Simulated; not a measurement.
# GeBr2 at 9 levels of theory: results, times and hardware

GeBr2 has 3 atoms, and is taken here as neutral and with spin multiplicity 5, which need not be its ground state. A run at the RPA@PBE/def2-TZVP level (144 basis functions) needed 3.1 s, on 4 threads of an Intel Xeon 6975P-C (Granite Rapids), building on an earlier run. Every run below took under a minute.

Neighbour distances: Ge–Br 2.52 Å. Single points, run with an electronic-structure code. Settings: unrestricted; no search from other starts. Each one ran with 4 threads of an Intel Xeon 6975P-C (Granite Rapids).

| Method | Basis | Energy (hartree) | Correlation energy (hartree) | Wall time | Notes |
| --- | --- | --- | --- | --- | --- |
| BLYP-D4 | def2-TZVP (144 functions) | −7225.30307 | – | 3.5 s | started from an earlier run |
| PBE-D4 | def2-TZVP (144 functions) | −7224.10164 | – | 3.5 s | started from an earlier run |
| r²SCAN-D4 | def2-TZVP (144 functions) | −7225.14282 | – | 9.0 s | started from an earlier run |
| HF | STO-3G (54 functions) | −7140.94787 | – | 0.65 s |  |
| PBE0-D4 | def2-TZVP (144 functions) | −7224.31540 | – | 9.5 s | started from an earlier run |
| r²SCAN0-D4 | def2-TZVP (144 functions) | −7225.11022 | – | 18 s | started from an earlier run |
| ωB97M-V | def2-TZVP (144 functions) | −7224.75544 | – | 33 s | started from an earlier run |
| MP2 | def2-TZVP (144 functions) | −7220.81230 | −0.70899 | 3.4 s | 27 frozen orbitals; started from an earlier run |
| RPA@PBE | def2-TZVP (144 functions) | −7221.16601 | −1.16902 | 3.1 s | 27 frozen orbitals; started from an earlier run |

No ratio to PBE-D4/def2-TZVP is drawn for the higher levels, because of a start from an earlier run.

The RPA@PBE/def2-TZVP run was launched with `dft run in.yaml --threads 4 --pin off --events-out ev --progress --plain --max-ram 3916MiB`.

Each time is the wall time of a single run on a host shared with other jobs, which makes it rough. The times of the program are those of a development build of December 2026. Results belong to these settings; their convergence is not shown here.
